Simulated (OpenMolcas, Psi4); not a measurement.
How long does CCSD(T) take for CH6AlNO?

CH6AlNO has 10 atoms, and is taken here with a charge of +1 and with spin multiplicity 2. A run at the CCSD(T)/6-31G* level (72 basis functions) took 33 s in Psi4, on 1 thread of an Intel Xeon 6975P-C (Granite Rapids).

Neighbour distances include: Al–O 1.70 Å, Al–N 1.77 Å, Al–C 1.94 Å, O–H 0.95 Å. Single points, run with Psi4 1.11. Settings: 6-31G* (72 functions); unrestricted.

Method      Energy (hartree)  Correlation energy (hartree)  Wall time  Hardware                                             Notes
r²SCAN      −413.72396        –                             2.8 min    1 thread, Intel Xeon Platinum 8259CL (Cascade Lake)  also forces
HF          −412.35977        –                             3.6 s      1 thread, Intel Xeon 6975P-C (Granite Rapids)        also forces
B3LYP       −413.86569        –                             25 s       1 thread, Intel Xeon 6975P-C (Granite Rapids)        also forces
HSE06       −413.56055        –                             53 s       1 thread, Intel Xeon 6975P-C (Granite Rapids)
ωB97M-V     −413.74868        –                             3.7 min    1 thread, Intel Xeon 6975P-C (Granite Rapids)
DSD-PBEP86  −413.19879        –                             35 s       1 thread, Intel Xeon Platinum 8259CL (Cascade Lake)  8 frozen orbitals; density fitting for correlation
MP2         −412.84646        −0.48669                      3.3 s      1 thread, Intel Xeon 6975P-C (Granite Rapids)        8 frozen orbitals
MP3         −412.87651        −0.51673                      12 s       1 thread, Intel Xeon Platinum 8259CL (Cascade Lake)  8 frozen orbitals
CCSD        −412.88793        −0.52816                      19 s       1 thread, Intel Xeon 6975P-C (Granite Rapids)        8 frozen orbitals
CCSD(T)     −412.89837        −0.53860                      33 s       1 thread, Intel Xeon 6975P-C (Granite Rapids)        8 frozen orbitals

With matching settings and hardware, CCSD(T) took about 9.9 times as long as MP2. No ratio to MP2 is drawn for MP3, since the runs differ in hardware. MP2 gives 90 % of the correlation energy of CCSD(T).

The geometry is the same as above. Single points, computed with OpenMolcas 26.06. Settings: 6-31G* (72 functions). Each one ran with 1 thread of an Intel Xeon 6975P-C (Granite Rapids).

Method   Energy (hartree)  Notes
PBE      −413.49846        unrestricted
r²SCAN   −413.72399        unrestricted
HF       −412.35977        unrestricted
B3LYP    −413.86569        unrestricted
CCSD(T)  −412.89834        8 frozen orbitals; restricted open-shell

The CCSD(T) (Psi4) run was launched with:
    python ch6alno.py

Times are wall-clock times, each measured once on a shared host, where other jobs can slow it. The results hold for the settings shown, and need not be converged.
